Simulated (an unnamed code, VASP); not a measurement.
# PtAg2N2: results and run times by method

The system is a crystal of composition PtAg2N2. A relaxation of cell and atoms at the r²SCAN+rVV10 level (5 atoms, 12×12×4 k mesh) took 62 min in VASP, with 1 MPI rank on an AMD EPYC (Zen 5).

Starting cell: 5 atoms, space group P-3m1, edges of 3.081, 3.081 and 7.825 Å, angles of 90°, 90° and 120°, 12.87 Å³ per atom. Relaxation of cell and atoms, run with VASP 6.6.1. Settings: plane waves to 660 eV with PAW (Ag, N, Pt); a 12×12×4 k mesh; no spin polarisation. r²SCAN+rVV10 took 62 min with 1 MPI rank on an AMD EPYC (Zen 5). Result: relaxed volume 13.02 Å³/atom, no gap.

The time of r²SCAN+rVV10 includes a first relaxation with PBE, which took 13 min.

Starting cell: 5 atoms, space group P-3m1, edges of 3.524, 3.524 and 5.841 Å, angles of 90°, 90° and 120°, 12.56 Å³ per atom. Relaxation of cell and atoms, run with the unnamed code. Settings: plane waves to 420 eV with PAW; a 9×9×4 k mesh; no spin polarisation; PBEsol. Result: relaxed volume 12.87 Å³/atom, no gap.

Each step of the r²SCAN+rVV10 run was launched with `mpirun -np 1 vasp_std > vasp.out`.

Times are wall-clock times, each measured once on a host shared with other jobs, which makes it rough. Results belong to these settings; their convergence is not shown here.
